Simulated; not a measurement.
# The cost of calculations on C2O3S

C2O3S (SMILES O=C=O.O=C=S) has 6 atoms, and is taken here as neutral and with spin multiplicity 1. A run at the CCSD(T)/def2-TZVPPD level (245 basis functions) took 2.3 min, on 4 threads of an Arm Neoverse V2.

Neighbour distances: C–S 1.56 Å, C–O 1.15 to 1.16 Å. No bond of normal length joins CO2 and COS, which come within 3.13 Å. Single points, computed with an electronic-structure code. Each one ran with 4 threads of an Arm Neoverse V2.

| Method | Basis | Energy (hartree) | Correlation energy (hartree) | HOMO–LUMO gap (eV) | Wall time | Notes |
| --- | --- | --- | --- | --- | --- | --- |
| BLYP-D4 | def2-TZVPPD (245 functions) | −700.25965 | – | – | 1.9 s |  |
| PBE-D4 | def2-TZVPPD (245 functions) | −699.80263 | – | – | 1.8 s |  |
| B97M-V | def2-TZVPPD (245 functions) | −700.11239 | – | – | 6.5 s |  |
| r²SCAN-D4 | def2-TZVPPD (245 functions) | −700.10485 | – | – | 3.7 s |  |
| HF | STO-3G (34 functions) | −689.46715 | – | – | 0.10 s |  |
| HSE06-D4 | def2-TZVPPD (245 functions) | −699.78929 | – | – | 2.6 s |  |
| PBE0-D4 | def2-TZVPPD (245 functions) | −699.80982 | – | 7.73 | 2.6 s |  |
| ωB97M-V | def2-TZVPPD (245 functions) | −700.17981 | – | – | 6.5 s |  |
| B2PLYP | def2-TZVPPD (245 functions) | −699.95810 | – | – | 4.8 s | 10 frozen orbitals |
| MP2 | def2-QZVPPD (403 functions) | −699.31324 | −1.23206 | – | 13 s | 10 frozen orbitals |
| CCSD(T) | def2-TZVPPD (245 functions) | −699.26101 | −1.20259 | – | 2.3 min | 10 frozen orbitals |

At the same numerical settings on the same kind of machine, ωB97M-V/def2-TZVPPD took about 3.6 times as long as PBE-D4/def2-TZVPPD, B2PLYP/def2-TZVPPD about 2.6 times and CCSD(T)/def2-TZVPPD about 75 times. No ratio to PBE-D4/def2-TZVPPD is drawn for MP2/def2-QZVPPD, since the runs differ in settings.

The CCSD(T)/def2-TZVPPD run was launched with `dft run in.yaml --threads 4 --pin off --events-out ev --progress --plain --max-ram 9574MiB`.

Each time is the wall time of a single run on a shared host, where other jobs can slow it. The times of the program are those of a development build of December 2026. Unless noted, its times include a search for a lower state from other starts. The results hold for the settings shown, and need not be converged.
